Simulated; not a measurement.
# What MP2 and CCSD(T) cost for CH7GaSZn

CH7GaSZn has 11 atoms, and is taken here as neutral and with spin multiplicity 1. A run at the CCSD(T)/def2-SVP level (130 basis functions) finished in 38 s, on 2 threads of an Arm Neoverse V1. Every run below took under a minute.

Neighbour distances include: Zn–Ga 2.76 Å, Ga–S 2.42 Å, Zn–S 2.40 Å, Zn–C 1.95 Å. Single points, computed with an electronic-structure code. Each run used 2 threads of an Arm Neoverse V1.
- MP2 (def2-TZVPP, 283 functions; 20 frozen orbitals): 12 s; energy −4142.03653 hartree, correlation energy −1.46175 hartree
- CCSD(T) (def2-SVP, 130 functions; 20 frozen orbitals): 38 s; energy −4140.84056 hartree, correlation energy −0.93839 hartree

No ratio is drawn from the two times, since the runs differ in settings.

The CCSD(T)/def2-SVP run was launched with `dft run input.yaml --threads 2 --pin off --max-ram 4350MiB --events-out events.jsonl --progress --plain --runs-dir runs`.

Each time is the wall time of a single run on a host shared with other jobs, which makes it rough. The times of the program are those of a development build of December 2026. Unless noted, its times include a search for a lower state from other starts. Results belong to these settings; their convergence is not shown here.
